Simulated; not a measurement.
# LiY3WO8: results and run times by method

The system is a crystal of composition LiY3WO8. A run at the r²SCAN level (13 atoms, 5×4×5 k mesh) finished in 1.9 min, on 1 thread of an Arm Neoverse V2. Every run below took under five minutes.

Cell: 13 atoms, space group P2, edges of 5.945, 5.969 and 6.187 Å, angles of 90°, 116.8° and 90°, 15.08 Å³ per atom. Single points with forces, stress, populations and field gradients, computed with an electronic-structure code. Settings: a 5×4×5 k mesh; no spin polarisation. Each one ran with 1 thread of an Arm Neoverse V2.

| Method | Basis | Gap (eV) | Pressure (GPa) | Largest force (eV/Å) | Wall time |
| --- | --- | --- | --- | --- | --- |
| PBE | PAW, 420 eV | 2.87 | −3.0 | 0.609 | 61 s |
| r²SCAN | PAW, 500 eV | 3.21 | −5.9 | 0.958 | 1.9 min |

No cost ratio is given, since the runs differ in settings. The forces show that the atoms are well away from equilibrium.

The r²SCAN run was launched with `dft run input.yaml --threads 1 --pin off --max-ram 2560MiB --backend cpu --events-out ev --progress --plain --runs-dir out`.

Times are wall-clock times, each measured once on a host shared with other jobs, which makes it rough. The program was a development build of December 2026, and later builds may differ in speed. Gaps are read on the k mesh, which can miss the band edges. Results belong to these settings; their convergence is not shown here.
